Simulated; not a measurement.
CH3CaP: results and run times by method

CH3CaP (SMILES [CH2]1[PH][Ca]1) has 6 atoms, and is taken here as neutral and with spin multiplicity 3, which need not be its ground state. A run at the CCSD(T)/def2-TZVPP level (151 basis functions) took 2.8 min, on 1 thread of an Arm Neoverse V1. Every run below took under five minutes.

Neighbour distances include: Ca–P 2.84 Å, Ca–C 2.53 Å, C–P 1.77 Å, P–H 1.44 Å. Single points, computed with an electronic-structure code. Settings: unrestricted. Hardware for each run: 1 thread of an Arm Neoverse V1.

Method   Basis                       Energy (hartree)  Correlation energy (hartree)  Dipole (D)  Wall time  Notes
PBE0     def2-TZVPD (143 functions)  −1058.46661       –                             2.28        10 s       also forces
CCSD(T)  def2-TZVPP (151 functions)  −1057.67770       −0.57655                      –           2.8 min    11 frozen orbitals

No ratio is drawn from the two times, since the runs differ in settings.

The CCSD(T)/def2-TZVPP run was launched with:
    dft run input.yaml --threads 1 --pin off --max-ram 2610MiB --events-out events.jsonl --progress --plain --runs-dir runs

Each time is the wall time of a single run on a host shared with other jobs, which makes it rough. The program was a development build of December 2026, and later builds may differ in speed. Unless noted, its times include a search for a lower state from other starts. Results belong to these settings; their convergence is not shown here.
